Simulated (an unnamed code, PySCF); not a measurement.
# C3H6F4Si at 4 levels of theory: results, times and hardware

C3H6F4Si (SMILES CC[SiH](F)C(F)(F)F) has 14 atoms, and is taken here as neutral and with spin multiplicity 1. A run at the CCSD(T)/def2-SVP level (146 basis functions) took 49 s in the unnamed code, on 4 threads of an Arm Neoverse V1.

Neighbour distances include: Si–F 1.63 Å, Si–C 1.86 to 1.93 Å, C–F 1.35 to 1.36 Å, C–C 1.54 Å. Single points, computed with the unnamed code. Each one ran with 4 threads of an Arm Neoverse V1.

| Method | Basis | Energy (hartree) | Correlation energy (hartree) | Wall time | Notes |
| --- | --- | --- | --- | --- | --- |
| MP2 | def2-TZVPP (343 functions) | −805.72121 | −1.62026 | 9.3 s | 12 frozen orbitals |
| CCSD(T) | def2-SVP (146 functions) | −804.68558 | −1.32703 | 49 s | 12 frozen orbitals |

No ratio is drawn from the two times, since the runs differ in settings.

Another geometry was used too. Neighbour distances include: Si–F 1.61 Å, Si–C 1.89 to 1.95 Å, C–F 1.35 Å, C–C 1.53 Å. NMR calculation with field gradients, computed with PySCF 2.14.0 (with in-house routines). Settings: pcSseg-1 (173 functions); density fitting; PBE0 on 1 thread of an Arm Neoverse V1. Result: mean C shielding 135.6 ppm, mean H shielding 29.86 ppm, HOMO–LUMO gap 9.18 eV.

Neighbour distances include: Si–F 1.61 Å, Si–C 1.89 to 1.95 Å, C–F 1.35 Å, C–C 1.53 Å. Single point, run with the unnamed code. Settings: def2-SVP (146 functions); no search from other starts. r²SCAN-D4 took 2.1 s on 4 threads of an Arm Neoverse V1. Result: energy −806.11458 hartree.

The CCSD(T)/def2-SVP run was launched with `dft run input.yaml --threads 4 --pin off --max-ram 7830MiB --events-out events.jsonl --progress --plain --runs-dir runs`.

Each time is the wall time of a single run on a host shared with other jobs, which makes it rough. The unnamed code was a development build of December 2026, and later builds may differ in speed. Unless noted, its times include a search for a lower state from other starts. The results hold for the settings shown, and need not be converged.
